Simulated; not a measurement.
# What r²SCAN and PBE0 cost for SiS2

SiS2 (SMILES [Si]=S=S) has 3 atoms, and is taken here as neutral and with spin multiplicity 3, which need not be its ground state. A geometry optimisation at the PBE0/def2-TZVP level (111 basis functions) needed 22 s, on 1 thread of an AMD EPYC 9R45 (Zen 5). Every run below took under a minute.

Neighbour distances: S–S 1.98 Å, Si–S 2.26 Å. Single points, run with an electronic-structure code. Settings: unrestricted. Hardware for each run: 1 thread of an Intel Xeon at 2.5 GHz (Skylake/Cascade Lake).

| Method | Basis | Energy (hartree) | Wall time | Notes |
| --- | --- | --- | --- | --- |
| r²SCAN-D4 | def2-SVP (54 functions) | −1085.38348 | 3.9 s | no search from other starts |
| HF | STO-3G (27 functions) | −1071.87447 | 3.6 s |  |

No cost ratio is given, since the runs differ in settings.

Neighbour distances at the start: S–S 1.98 Å, Si–S 2.26 Å. Geometry optimisation, run with an electronic-structure code. Settings: def2-TZVP (111 functions); unrestricted. PBE0 took 22 s on 1 thread of an AMD EPYC 9R45 (Zen 5). Result: energy −1085.44581 hartree, dipole 1.11 D.

The PBE0/def2-TZVP run was launched with `dft run in.yaml --threads 1 --pin off --events-out ev --progress --plain --max-ram 2176MiB`.

Times are wall-clock times, each measured once on a shared host, where other jobs can slow it. The program was a development build of December 2026, and later builds may differ in speed. Unless noted, its times include a search for a lower state from other starts. The results hold for the settings shown, and need not be converged.
